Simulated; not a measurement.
How long does CCSDT(Q) take for AlBN?

AlBN has 3 atoms, and is taken here with a charge of +1 and with spin multiplicity 5, which need not be its ground state. A run at the CCSDT(Q)/cc-pVTZ level (94 basis functions) took 25 s, on one NVIDIA H100 GPU and 2 threads of an AMD EPYC 7R13 (Zen 3). Every run below took under a minute.

Neighbour distances: Al–N 1.76 Å, Al–B 2.08 Å. Single points, computed with an electronic-structure code. Settings: cc-pVTZ (94 functions); unrestricted.

Method    Energy (hartree)  Correlation energy (hartree)  Wall time  Hardware                                            Notes
PBE       −321.22315        –                             9.5 s      1 × NVIDIA H100 + 2 threads, AMD EPYC 7R13 (Zen 3)
revPBE    −321.39863        –                             19 s       1 × NVIDIA H100 + 2 threads, AMD EPYC 7R13 (Zen 3)
r²SCAN    −321.40023        –                             8.5 s      1 × NVIDIA H100 + 2 threads, AMD EPYC 7R13 (Zen 3)
HF        −320.61480        –                             4.6 s      1 thread, AMD EPYC 7R13 (Zen 3)
B3LYP     −321.48863        –                             8.0 s      1 × NVIDIA H100 + 2 threads, AMD EPYC 7R13 (Zen 3)
PBE0      −321.25559        –                             8.0 s      1 × NVIDIA H100 + 2 threads, AMD EPYC 7R13 (Zen 3)
ωB97M-V   −321.42538        –                             11 s       1 × NVIDIA H100 + 2 threads, AMD EPYC 7R13 (Zen 3)
B2PLYP    −321.28671        –                             11 s       1 × NVIDIA H100 + 2 threads, AMD EPYC 7R13 (Zen 3)  7 frozen orbitals
RPA@PBE   −321.01990        −0.43775                      8.0 s      1 × NVIDIA H100 + 2 threads, AMD EPYC 7R13 (Zen 3)  7 frozen orbitals
CCSD(T)   −320.86079        −0.24598                      14 s       1 × NVIDIA H100 + 2 threads, AMD EPYC 7R13 (Zen 3)  7 frozen orbitals
CCSDT(Q)  −320.86329        −0.24848                      25 s       1 × NVIDIA H100 + 2 threads, AMD EPYC 7R13 (Zen 3)  7 frozen orbitals

No ratio to PBE is drawn for the higher levels, because of searches for a lower state. CCSDT(Q) lies 2.50 millihartree below CCSD(T).

The CCSDT(Q) run was launched with:
    dft run in.yaml --threads 2 --pin off --events-out ev --progress --plain --max-ram 24576MiB --backend cuda --devices 0, --max-vram 18GiB

Times are wall-clock times, each measured once on a shared host, where other jobs can slow it. Other jobs may have used the GPU too. The times of the program are those of a development build of December 2026. Unless noted, its times include a search for a lower state from other starts. The results hold for the settings shown, and need not be converged.
